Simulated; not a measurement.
# What PBE and CCSD(T) cost for BiOI

BiOI has 3 atoms, and is taken here as neutral and with spin multiplicity 3, which need not be its ground state. A run at the CCSD(T)/def2-TZVPP level (131 basis functions) finished in 24 s, on 4 threads of an AMD EPYC 9B14, building on an earlier run. Every run below took under a minute.

Neighbour distances: Bi–I 2.81 Å, Bi–O 2.09 Å. Single points, run with an electronic-structure code. Settings: unrestricted; no search from other starts; core potential; started from an earlier run. Each run used 4 threads of an AMD EPYC 9B14.

| Method | Basis | Energy (hartree) | Correlation energy (hartree) | Wall time | Notes |
| --- | --- | --- | --- | --- | --- |
| LDA | def2-TZVP (131 functions) | −586.34051 | – | 0.85 s |  |
| PBE-D4 | def2-TZVP (131 functions) | −587.51910 | – | 1.3 s |  |
| r²SCAN-D4 | def2-TZVP (131 functions) | −587.75606 | – | 4.7 s |  |
| BHLYP-D4 | def2-TZVP (131 functions) | −587.37637 | – | 3.2 s |  |
| PBE0-D4 | def2-TZVP (131 functions) | −587.50773 | – | 3.1 s |  |
| ωB97M-V | def2-TZVP (131 functions) | −587.45968 | – | 11 s |  |
| PBE-QIDH | def2-TZVP (131 functions) | −587.10781 | – | 3.3 s | 9 frozen orbitals |
| MP2 | def2-TZVP (131 functions) | −586.20492 | −1.08688 | 1.6 s | 9 frozen orbitals |
| RPA@PBE | def2-TZVP (131 functions) | −586.50550 | −1.46526 | 2.6 s | 9 frozen orbitals |
| CCSD(T) | def2-TZVPP (131 functions) | −586.18750 | −1.06946 | 24 s | 9 frozen orbitals |

No ratio to PBE-D4/def2-TZVP is drawn for the higher levels, because of different settings or a start from an earlier run.

The CCSD(T)/def2-TZVPP run was launched with `dft run in.yaml --threads 4 --pin off --events-out ev --progress --plain --max-ram 3916MiB`.

Times are wall-clock times, each measured once on a host shared with other jobs, which makes it rough. The times of the program are those of a development build of December 2026. The results hold for the settings shown, and need not be converged.
